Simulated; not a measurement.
# Timings for C3H6GaNO: HF and r²SCAN

C3H6GaNO has 12 atoms, and is taken here as neutral and with spin multiplicity 1. A run at the r²SCAN-D4/def2-SVP level (132 basis functions) took 2.0 s, on 2 threads of an Intel Xeon Platinum 8375C (Ice Lake).

Neighbour distances include: Ga–O 2.15 Å, Ga–C 2.00 to 2.03 Å, C–O 1.48 Å, C–N 1.15 Å. Single points, computed with an electronic-structure code. Hardware for each run: 2 threads of an Intel Xeon Platinum 8375C (Ice Lake).

| Method | Basis | Energy (hartree) | HOMO–LUMO gap (eV) | Wall time | Notes |
| --- | --- | --- | --- | --- | --- |
| r²SCAN-D4 | def2-SVP (132 functions) | −2172.14304 | 5.41 | 2.0 s | no search from other starts |
| HF | STO-3G (49 functions) | −2144.15369 | – | 0.44 s |  |

No cost ratio is given, since the runs differ in settings.

The r²SCAN-D4/def2-SVP run was launched with `dft run input.yaml --threads 2 --pin off --max-ram 5220MiB --events-out events.jsonl --progress --plain --runs-dir runs`.

Each time is the wall time of a single run on a shared host, where other jobs can slow it. The program was a development build of December 2026, and later builds may differ in speed. Unless noted, its times include a search for a lower state from other starts. Results belong to these settings; their convergence is not shown here.
